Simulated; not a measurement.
What HF and r²SCAN cost for CH2Cl2Si2

CH2Cl2Si2 has 7 atoms, and is taken here as neutral and with spin multiplicity 1. A run at the r²SCAN-D4/def2-SVP level (96 basis functions) took 3.6 s, on 1 thread of an Arm Neoverse V2. Every run below took under ten seconds.

Neighbour distances: Si–Cl 2.10 to 2.11 Å, Si–C 1.92 Å, C–H 1.09 Å. Single points, run with an electronic-structure code. Each one ran with 1 thread of an Arm Neoverse V2.

Method     Basis                    Energy (hartree)  HOMO–LUMO gap (eV)  Wall time  Notes
r²SCAN-D4  def2-SVP (96 functions)  −1538.08680       2.07                3.6 s      no search from other starts
HF         STO-3G (43 functions)    −1518.99822       –                   0.32 s

No cost ratio is given, since the runs differ in settings.

The r²SCAN-D4/def2-SVP run was launched with:
    dft run input.yaml --threads 1 --pin off --max-ram 2610MiB --events-out events.jsonl --progress --plain --runs-dir runs

Times are wall-clock times, each measured once on a host shared with other jobs, which makes it rough. The times of the program are those of a development build of December 2026. Unless noted, its times include a search for a lower state from other starts. The results hold for the settings shown, and need not be converged.
